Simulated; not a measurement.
# CH4F3NSn: results and run times by method

CH4F3NSn (SMILES N[CH2][Sn]([F])([F])[F]) has 10 atoms, and is taken here as neutral and with spin multiplicity 1. A run at the CCSD(T)/def2-SVP level (116 basis functions) finished in 30 s, on 2 threads of an Arm Neoverse V2.

Neighbour distances include: Sn–F 1.93 to 1.94 Å, Sn–C 2.22 Å, C–N 1.41 Å, N–H 1.02 Å. Single points, computed with an electronic-structure code. Settings: core potential. Hardware for each run: 2 threads of an Arm Neoverse V2.

| Method | Basis | Energy (hartree) | Correlation energy (hartree) | Wall time | Notes |
| --- | --- | --- | --- | --- | --- |
| MP2 | def2-TZVPP (261 functions) | −608.03273 | −1.46282 | 7.8 s | 9 frozen orbitals |
| CCSD(T) | def2-SVP (116 functions) | −607.08960 | −1.03478 | 30 s | 9 frozen orbitals |

No ratio is drawn from the two times, since the runs differ in settings.

The CCSD(T)/def2-SVP run was launched with `dft run input.yaml --threads 2 --pin off --max-ram 5220MiB --events-out events.jsonl --progress --plain --runs-dir runs`.

Each time is the wall time of a single run on a shared host, where other jobs can slow it. The program was a development build of December 2026, and later builds may differ in speed. Unless noted, its times include a search for a lower state from other starts. The results hold for the settings shown, and need not be converged.
